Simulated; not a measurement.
# Timings for CHf: PBE, CCSD(T) and more

CHf has 2 atoms, and is taken here with a charge of +1 and with spin multiplicity 8, which need not be its ground state. A run at the CCSD(T)/def2-QZVPP level (138 basis functions) took 18 s, on one NVIDIA H100 GPU and 2 threads of an AMD EPYC 7R13 (Zen 3). Every run below took under a minute.

Neighbour distances: Hf–C 2.08 Å. Single points, computed with an electronic-structure code. Settings: unrestricted; core potential.

| Method | Basis | Energy (hartree) | Correlation energy (hartree) | Wall time | Hardware | Notes |
| --- | --- | --- | --- | --- | --- | --- |
| PBE | def2-SVP (46 functions) | −85.17367 | – | 12 s | 1 thread, Arm Neoverse V1 |  |
| r²SCAN | def2-SVP (46 functions) | −85.24226 | – | 34 s | 1 thread, Arm Neoverse V1 |  |
| HF | def2-SVP (46 functions) | −84.64197 | – | 1.2 s | 1 thread, Arm Neoverse V1 |  |
| B3LYP | def2-SVP (46 functions) | −85.20962 | – | 6.5 s | 1 thread, Arm Neoverse V1 |  |
| PBE0 | def2-SVP (46 functions) | −85.15915 | – | 6.5 s | 1 thread, Arm Neoverse V1 |  |
| ωB97M-V | def2-SVP (46 functions) | −85.10650 | – | 36 s | 1 thread, Arm Neoverse V1 |  |
| B2PLYP | def2-SVP (46 functions) | −84.99134 | – | 9.0 s | 1 thread, Arm Neoverse V1 | 5 frozen orbitals |
| MP2 | def2-SVP (46 functions) | −84.67634 | −0.03437 | 2.6 s | 1 thread, Arm Neoverse V1 | 5 frozen orbitals; also forces |
| RPA@PBE | def2-SVP (46 functions) | −84.75725 | −0.13132 | 18 s | 1 thread, Arm Neoverse V1 | 5 frozen orbitals |
| CCSD(T) | def2-SVP (46 functions) | −84.68675 | −0.04479 | 13 s | 1 thread, Arm Neoverse V1 | 5 frozen orbitals |
| CCSD(T) | def2-QZVPP (138 functions) | −84.76114 | −0.06460 | 18 s | 1 × NVIDIA H100 + 2 threads, AMD EPYC 7R13 (Zen 3) | 5 frozen orbitals |
| CCSDT(Q) | def2-SVP (46 functions) | −84.68692 | −0.04495 | 31 s | 1 thread, Arm Neoverse V1 | 5 frozen orbitals |

No ratio to PBE/def2-SVP is drawn for the higher levels, because of different hardware or settings or searches for a lower state. CCSDT(Q)/def2-SVP lies 0.17 millihartree below CCSD(T)/def2-SVP.

The CCSD(T)/def2-QZVPP run was launched with `dft run in.yaml --threads 2 --pin off --events-out ev --progress --plain --max-ram 16896MiB --backend cuda --devices 0, --max-vram 18GiB`.

Times are wall-clock times, each measured once on a host shared with other jobs, which makes it rough. Other jobs may have used the GPU too. The times of the program are those of a development build of December 2026. Unless noted, its times include a search for a lower state from other starts. Results belong to these settings; their convergence is not shown here.
